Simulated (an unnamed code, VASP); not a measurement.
# GeAs4: PBE and r²SCAN

The system is a crystal of composition GeAs4. A run at the r²SCAN level (5 atoms, 12×12×4 k mesh) needed 79 s in the unnamed code, on 1 thread of an AMD EPYC 7R43 (Zen 3).

Starting cell: 5 atoms, space group P3m1, edges of 4.417, 4.417 and 7.560 Å, angles of 90°, 90° and 120°, 25.54 Å³ per atom. Relaxation of cell and atoms, computed with VASP 6.6.1. Settings: plane waves to 500 eV with PAW (As, Ge_d); a 12×12×4 k mesh; no spin polarisation; PBE. Result: relaxed volume 25.25 Å³/atom, no gap.

Another cell: 5 atoms, space group P3m1, edges of 4.126, 4.126 and 8.547 Å, angles of 90°, 90° and 120°, 25.20 Å³ per atom. Single point with forces and stress, computed with the unnamed code. Settings: plane waves to 500 eV with PAW; a 12×12×4 k mesh; no spin polarisation. r²SCAN took 79 s on 1 thread of an AMD EPYC 7R43 (Zen 3). Result: no gap, pressure −2.0 GPa, largest force 0.247 eV/Å.

The r²SCAN run was launched with `dft run input.yaml --threads 1 --pin off --max-ram 2560MiB --backend cpu --events-out ev --progress --plain --runs-dir out`.

Each time is the wall time of a single run on a shared host, where other jobs can slow it. The times of the unnamed code are those of a development build of December 2026. Results belong to these settings; their convergence is not shown here.
